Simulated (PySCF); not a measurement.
# The cost of calculations on C5H12BNP2

C5H12BNP2 (SMILES C=CC[P+](C)(P)[BH2-]C#N) has 21 atoms, and is taken here as neutral and with spin multiplicity 1. An NMR calculation at the PBE0/pcSseg-1 level (227 basis functions) finished in 55 s in PySCF, on 1 thread of an Arm Neoverse V1. Every run below took under five minutes.

Neighbour distances include: P–P 2.20 Å, C–P 1.82 to 1.84 Å, B–P 1.94 Å, C–N 1.16 Å. NMR calculations, run with PySCF 2.14.0 (with in-house routines). Settings: pcSseg-1 (227 functions); density fitting. Each run used 1 thread of an Arm Neoverse V1.
- CAM-B3LYP: 74 s; mean C shielding 93.3 ppm, mean H shielding 28.49 ppm, HOMO–LUMO gap 9.33 eV
- PBE0 (continuum solvent, chloroform): 55 s; mean C shielding 95.3 ppm, mean H shielding 28.25 ppm, HOMO–LUMO gap 7.00 eV

No ratio is drawn from the two times, since the runs differ in settings.

Times are wall-clock times, each measured once on a host shared with other jobs, which makes it rough. Results belong to these settings; their convergence is not shown here.
